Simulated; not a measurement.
# Timings for As3P3: PBE, PBE0 and more

As3P3 has 6 atoms, and is taken here with a charge of +1 and with spin multiplicity 2. A run at the PBE0-D4/def2-TZVP level (255 basis functions) finished in 29 s, on 4 threads of an AMD EPYC 7B13 (Zen 3). Every run below took under a minute.

Neighbour distances: As–As 2.45 Å, As–P 2.15 to 2.38 Å, P–P 2.25 Å. Single points, computed with an electronic-structure code. Settings: def2-TZVP (255 functions); unrestricted; no search from other starts. Hardware for each run: 4 threads of an AMD EPYC 7B13 (Zen 3).
- PBE-D4 (started from an earlier run): 15 s; energy −7730.09686 hartree
- r²SCAN-D4 (started from an earlier run): 40 s; energy −7731.42654 hartree
- PBE0-D4: 29 s; energy −7730.34203 hartree

No ratio to PBE-D4 is drawn for r²SCAN-D4 or PBE0-D4, because of different settings or a start from an earlier run.

The PBE0-D4 run was launched with `dft run in.yaml --threads 4 --pin off --events-out ev --progress --plain --max-ram 4787MiB`.

Times are wall-clock times, each measured once on a shared host, where other jobs can slow it. The times of the program are those of a development build of December 2026. The results hold for the settings shown, and need not be converged.
